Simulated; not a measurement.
# AlSiH5SeO2: results and run times by method

AlSiH5SeO2 has 10 atoms, and is taken here as neutral and with spin multiplicity 1. A run at the CCSD(T)/def2-TZVPP level (264 basis functions) needed 4.9 min, on 4 threads of an Arm Neoverse V2.

Neighbour distances include: Si–Se 2.58 Å, Al–Se 2.59 Å, Al–Si 2.41 Å, Si–O 1.63 to 1.64 Å. Single points, computed with an electronic-structure code. Hardware for each run: 4 threads of an Arm Neoverse V2.

| Method | Basis | Energy (hartree) | Correlation energy (hartree) | HOMO–LUMO gap (eV) | Dipole (D) | Wall time | Notes |
| --- | --- | --- | --- | --- | --- | --- | --- |
| LDA | def2-TZVPP (264 functions) | −3080.41465 | – | 4.29 | – | 1.6 s |  |
| BLYP-D4 | def2-TZVPP (264 functions) | −3087.16666 | – | 4.34 | – | 2.6 s |  |
| B97M-V | def2-TZVPP (264 functions) | −3086.52743 | – | 4.68 | – | 12 s |  |
| r²SCAN-D4 | def2-TZVPP (264 functions) | −3087.00683 | – | 4.78 | 2.70 | 6.5 s | also forces |
| CAM-B3LYP-D4 | def2-TZVPP (264 functions) | −3087.23327 | – | 8.42 | – | 5.5 s |  |
| HSE06-D4 | def2-TZVPP (264 functions) | −3086.45006 | – | 5.43 | – | 4.8 s |  |
| PBE0-D4 | def2-TZVPP (264 functions) | −3086.46676 | – | 6.19 | – | 4.5 s |  |
| PBE-QIDH | def2-TZVPP (264 functions) | −3085.94854 | – | – | – | 8.0 s | 21 frozen orbitals |
| MP2 | def2-QZVPP (493 functions) | −3084.92753 | −1.31734 | – | – | 28 s | 21 frozen orbitals |
| RPA@PBE | def2-TZVPP (264 functions) | −3084.99225 | −1.52890 | – | – | 6.0 s | 21 frozen orbitals |
| CCSD(T) | def2-TZVPP (264 functions) | −3084.56692 | −1.02763 | – | – | 4.9 min | 21 frozen orbitals |

On like hardware and at like settings, PBE-QIDH/def2-TZVPP took about 5.0 times as long as LDA/def2-TZVPP, RPA@PBE/def2-TZVPP about 3.8 times and CCSD(T)/def2-TZVPP about 180 times. No ratio to LDA/def2-TZVPP is drawn for r²SCAN-D4/def2-TZVPP or MP2/def2-QZVPP, since the runs differ in settings.

The CCSD(T)/def2-TZVPP run was launched with `dft run in.yaml --threads 4 --pin off --events-out ev --progress --plain --max-ram 10444MiB`.

Each time is the wall time of a single run on a shared host, where other jobs can slow it. The times of the program are those of a development build of December 2026. Unless noted, its times include a search for a lower state from other starts. Results belong to these settings; their convergence is not shown here.
